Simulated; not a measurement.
# Timings for CH9N3OSi: BLYP, CCSD(T) and more

CH9N3OSi (SMILES CO[Si](N)(N)N) has 15 atoms, and is taken here as neutral and with spin multiplicity 1. A run at the CCSD(T)/def2-SVP level (133 basis functions) took 16 s, on 4 threads of an Arm Neoverse V2. Every run below took under a minute.

Neighbour distances include: Si–O 1.65 Å, Si–N 1.70 to 1.72 Å, C–O 1.40 Å, N–H 1.01 Å. Single points, computed with an electronic-structure code. Each one ran with 4 threads of an Arm Neoverse V2.

| Method | Basis | Energy (hartree) | Correlation energy (hartree) | HOMO–LUMO gap (eV) | Dipole (D) | Wall time | Notes |
| --- | --- | --- | --- | --- | --- | --- | --- |
| BLYP-D4 | def2-TZVPP (323 functions) | −572.70722 | – | 5.21 | – | 3.1 s |  |
| revPBE-D4 | def2-TZVPP (323 functions) | −572.65519 | – | 5.38 | – | 3.1 s |  |
| B97M-V | def2-TZVPP (323 functions) | −572.65922 | – | 5.93 | – | 14 s |  |
| r²SCAN-D4 | def2-TZVPP (323 functions) | −572.60751 | – | 6.38 | 1.15 | 7.5 s | also forces |
| HSE06-D4 | def2-TZVPP (323 functions) | −572.32624 | – | 6.86 | – | 5.0 s |  |
| PBE0-D4 | def2-TZVPP (323 functions) | −572.34800 | – | 7.63 | – | 4.7 s |  |
| ωB97X-V | def2-TZVPP (323 functions) | −572.64848 | – | 11.94 | – | 12 s |  |
| PBE-QIDH | def2-TZVPP (323 functions) | −572.22291 | – | – | – | 9.0 s | 10 frozen orbitals |
| MP2 | def2-TZVPP (323 functions) | −571.72150 | −1.17400 | – | – | 5.5 s | 10 frozen orbitals |
| RPA@PBE | def2-TZVPP (323 functions) | −572.35815 | −1.87650 | – | – | 9.0 s | 10 frozen orbitals |
| CCSD(T) | def2-SVP (133 functions) | −571.09492 | −1.00873 | – | – | 16 s | 10 frozen orbitals |

On like hardware and at like settings, PBE-QIDH/def2-TZVPP took about 2.9 times as long as BLYP-D4/def2-TZVPP, MP2/def2-TZVPP about 1.8 times and RPA@PBE/def2-TZVPP about 2.9 times. No ratio to BLYP-D4/def2-TZVPP is drawn for r²SCAN-D4/def2-TZVPP or CCSD(T)/def2-SVP, since the runs differ in settings.

The CCSD(T)/def2-SVP run was launched with `dft run in.yaml --threads 4 --pin off --events-out ev --progress --plain --max-ram 11315MiB`.

Times are wall-clock times, each measured once on a host shared with other jobs, which makes it rough. The times of the program are those of a development build of December 2026. Unless noted, its times include a search for a lower state from other starts. Results belong to these settings; their convergence is not shown here.
